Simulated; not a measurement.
Timings for SnNH3F: r²SCAN and PBE0

SnNH3F (SMILES [NH3+][Sn][F]) has 6 atoms, and is taken here with a charge of +1 and with spin multiplicity 3, which need not be its ground state. A run at the PBE0/def2-TZVPD level (160 basis functions) took 4.5 s, on 1 thread of an Intel Xeon 6975P-C (Granite Rapids). Every run below took under ten seconds.

Neighbour distances: Sn–F 1.93 Å, Sn–N 2.37 Å, N–H 1.03 Å. Single point, run with an electronic-structure code. Settings: def2-TZVPD (160 functions); unrestricted; core potential. PBE0 took 4.5 s on 1 thread of an Intel Xeon 6975P-C (Granite Rapids). Result: energy −370.30383 hartree.

Another geometry was used too. Neighbour distances: Sn–F 2.02 Å, Sn–N 2.44 Å, N–H 1.03 Å. Single point, computed with an electronic-structure code. Settings: def2-SVP (69 functions); unrestricted; no search from other starts; core potential. r²SCAN-D4 took 1.5 s on 1 thread of an Intel Xeon 6975P-C (Granite Rapids). Result: energy −370.26081 hartree.

The PBE0/def2-TZVPD run was launched with:
    dft run input.yaml --threads 1 --pin off --max-ram 2610MiB --events-out events.jsonl --progress --plain --runs-dir runs

Times are wall-clock times, each measured once on a host shared with other jobs, which makes it rough. The program was a development build of December 2026, and later builds may differ in speed. Unless noted, its times include a search for a lower state from other starts. The results hold for the settings shown, and need not be converged.
